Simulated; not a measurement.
# How long does CCSDT(Q) take for HfF?

HfF has 2 atoms, and is taken here as neutral and with spin multiplicity 4, which need not be its ground state. A run at the CCSDT(Q)/def2-TZVPP level (87 basis functions) needed 85 s, on one NVIDIA H100 GPU and 2 threads of an AMD EPYC 7R13 (Zen 3).

Neighbour distances: Hf–F 1.89 Å. Single points, run with an electronic-structure code. Settings: unrestricted; core potential.

| Method | Basis | Energy (hartree) | Correlation energy (hartree) | Wall time | Hardware | Notes |
| --- | --- | --- | --- | --- | --- | --- |
| BLYP | def2-SVP (46 functions) | −147.68286 | – | 15 s | 1 thread, Arm Neoverse V1 |  |
| PBE | def2-SVP (46 functions) | −147.63598 | – | 18 s | 1 thread, Arm Neoverse V1 |  |
| B97M-V | def2-SVP (46 functions) | −147.66690 | – | 73 s | 1 thread, Arm Neoverse V1 |  |
| r²SCAN | def2-SVP (46 functions) | −147.69076 | – | 29 s | 1 thread, Arm Neoverse V1 |  |
| HF | def2-SVP (46 functions) | −146.80009 | – | 1.6 s | 1 thread, Arm Neoverse V1 |  |
| B3LYP | def2-SVP (46 functions) | −147.72191 | – | 7.0 s | 1 thread, Arm Neoverse V1 |  |
| PBE0 | def2-SVP (46 functions) | −147.59933 | – | 7.0 s | 1 thread, Arm Neoverse V1 |  |
| ωB97M-V | def2-SVP (46 functions) | −147.59457 | – | 28 s | 1 thread, Arm Neoverse V1 |  |
| B2PLYP | def2-SVP (46 functions) | −147.45591 | – | 8.5 s | 1 thread, Arm Neoverse V1 | 5 frozen orbitals |
| RPA@PBE | def2-SVP (46 functions) | −147.14931 | −0.38079 | 30 s | 1 thread, Arm Neoverse V1 | 5 frozen orbitals |
| CCSD(T) | def2-TZVPP (87 functions) | −147.25875 | −0.31214 | 26 s | 1 × NVIDIA H100 + 2 threads, AMD EPYC 7R13 (Zen 3) | 5 frozen orbitals |
| CCSDT(Q) | def2-TZVPP (87 functions) | −147.25939 | −0.31278 | 85 s | 1 × NVIDIA H100 + 2 threads, AMD EPYC 7R13 (Zen 3) | 5 frozen orbitals |

No ratio to PBE/def2-SVP is drawn for the higher levels, because of different hardware or settings or searches for a lower state. CCSDT(Q)/def2-TZVPP lies 0.64 millihartree below CCSD(T)/def2-TZVPP.

Another geometry was used too. Neighbour distances: Hf–F 1.86 Å. Single points, computed with an electronic-structure code. Settings: def2-QZVPP (138 functions); unrestricted; core potential. Hardware for each run: one NVIDIA H100 GPU and 2 threads of an AMD EPYC 7R13 (Zen 3).

| Method | Energy (hartree) | Wall time | Notes |
| --- | --- | --- | --- |
| PBE | −147.77539 | 13 s |  |
| B97M-V | −147.81262 | 17 s |  |
| PBE0 | −147.74028 | 5.5 s |  |
| B2PLYP | −147.62968 | 19 s | 5 frozen orbitals |

No ratio to PBE is drawn for B97M-V, PBE0 or B2PLYP, because of searches for a lower state.

The CCSDT(Q)/def2-TZVPP run was launched with `dft run in.yaml --threads 2 --pin off --events-out ev --progress --plain --max-ram 24576MiB --backend cuda --devices 0, --max-vram 18GiB`.

Each time is the wall time of a single run on a shared host, where other jobs can slow it. Other jobs may have used the GPU too. The program was a development build of December 2026, and later builds may differ in speed. Unless noted, its times include a search for a lower state from other starts. Results belong to these settings; their convergence is not shown here.
